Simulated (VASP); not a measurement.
# Tc3N: results and run times by method

The system is a crystal of composition Tc3N. A run at the r²SCAN level (4 atoms, 9×9×3 k mesh) took 69 s in VASP, with 1 MPI rank on an Intel Xeon 6975P-C (Granite Rapids). Every run below took under five minutes.

Cell: 4 atoms, space group P-6m2, edges of 2.798, 2.798 and 7.039 Å, angles of 90°, 90° and 120°, 11.93 Å³ per atom. Single points with forces and stress, run with VASP 6.6.1. Settings: no spin polarisation.
- LDA (plane waves to 600 eV with PAW (N, Tc_pv); 10×10×4 mesh): 74 s with 1 MPI rank on an Intel Xeon (Emerald Rapids); no gap, pressure −11.6 GPa, largest force 0.321 eV/Å
- PBEsol (plane waves to 600 eV with PAW (N, Tc_pv); 9×9×3 mesh): 28 s with 1 MPI rank on an Intel Xeon Platinum 8375C (Ice Lake); no gap, pressure −6.6 GPa, largest force 0.245 eV/Å
- r²SCAN (plane waves to 520 eV with PAW (N, Tc_pv); 9×9×3 mesh): 69 s with 1 MPI rank on an Intel Xeon 6975P-C (Granite Rapids); no gap, pressure 0.0 GPa, largest force 0.047 eV/Å

No ratio to LDA is drawn for r²SCAN, since the runs differ in hardware and settings. The time of r²SCAN includes a first step with PBE, which took 14 s.

Each step of the r²SCAN run was launched with `mpirun -np 1 vasp_std > vasp.out`.

Each time is the wall time of a single run on a shared host, where other jobs can slow it. Results belong to these settings; their convergence is not shown here.
